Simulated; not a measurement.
# What PBE and RPA@PBE cost for C6HCoO4

C6HCoO4 has 12 atoms, and is taken here as neutral and with spin multiplicity 3, which need not be its ground state. A run at the RPA@PBE/def2-TZVP level (361 basis functions) finished in 7.0 s, on one NVIDIA H100 GPU and 2 threads of an AMD EPYC 7R13 (Zen 3), building on an earlier run. Every run below took under ten seconds.

Neighbour distances: Co–C 1.84 to 2.07 Å, C–O 1.15 to 1.16 Å, C–C 1.24 Å, C–H 1.08 Å. Single points, computed with an electronic-structure code. Settings: unrestricted; no search from other starts.

| Method | Basis | Energy (hartree) | Correlation energy (hartree) | Wall time | Hardware | Notes |
| --- | --- | --- | --- | --- | --- | --- |
| BLYP-D4 | def2-TZVP (361 functions) | −1913.14717 | – | 2.9 s | 1 × NVIDIA H100 + 2 threads, AMD EPYC 7R13 (Zen 3) | started from an earlier run |
| PBE-D4 | def2-TZVP (361 functions) | −1912.31788 | – | 4.3 s | 1 × NVIDIA H100 + 2 threads, AMD EPYC 7R13 (Zen 3) | started from an earlier run |
| r²SCAN-D4 | def2-TZVP (361 functions) | −1912.82518 | – | 4.5 s | 1 × NVIDIA H100 + 2 threads, AMD EPYC 7R13 (Zen 3) | started from an earlier run |
| HF | STO-3G (69 functions) | −1886.47368 | – | 7.5 s | 2 threads, AMD EPYC 7R13 (Zen 3) |  |
| LC-ωPBE | def2-TZVP (361 functions) | −1912.49091 | – | 4.3 s | 1 × NVIDIA H100 + 2 threads, AMD EPYC 7R13 (Zen 3) | started from an earlier run |
| PBE0-D4 | def2-TZVP (361 functions) | −1912.24192 | – | 8.0 s | 1 × NVIDIA H100 + 2 threads, AMD EPYC 7R13 (Zen 3) | started from an earlier run |
| ωB97X-V | def2-TZVP (361 functions) | −1912.74163 | – | 5.5 s | 1 × NVIDIA H100 + 2 threads, AMD EPYC 7R13 (Zen 3) | started from an earlier run |
| MP2 | def2-TZVP (361 functions) | −1911.10517 | −2.41535 | 8.0 s | 1 × NVIDIA H100 + 2 threads, AMD EPYC 7R13 (Zen 3) | 15 frozen orbitals; started from an earlier run |
| RPA@PBE | def2-TZVP (361 functions) | −1912.09270 | −3.69766 | 7.0 s | 1 × NVIDIA H100 + 2 threads, AMD EPYC 7R13 (Zen 3) | 15 frozen orbitals; started from an earlier run |

No ratio to PBE-D4/def2-TZVP is drawn for the higher levels, because of a start from an earlier run. ⟨S²⟩ of the unrestricted determinant reaches 4.03, against 2.00 for a pure spin state.

The RPA@PBE/def2-TZVP run was launched with `dft run in.yaml --threads 2 --pin off --events-out ev --progress --plain --max-ram 22528MiB --backend cuda --devices 0, --max-vram 18GiB`.

Each time is the wall time of a single run on a host shared with other jobs, which makes it rough. Other jobs may have used the GPU too. The program was a development build of December 2026, and later builds may differ in speed. The results hold for the settings shown, and need not be converged.
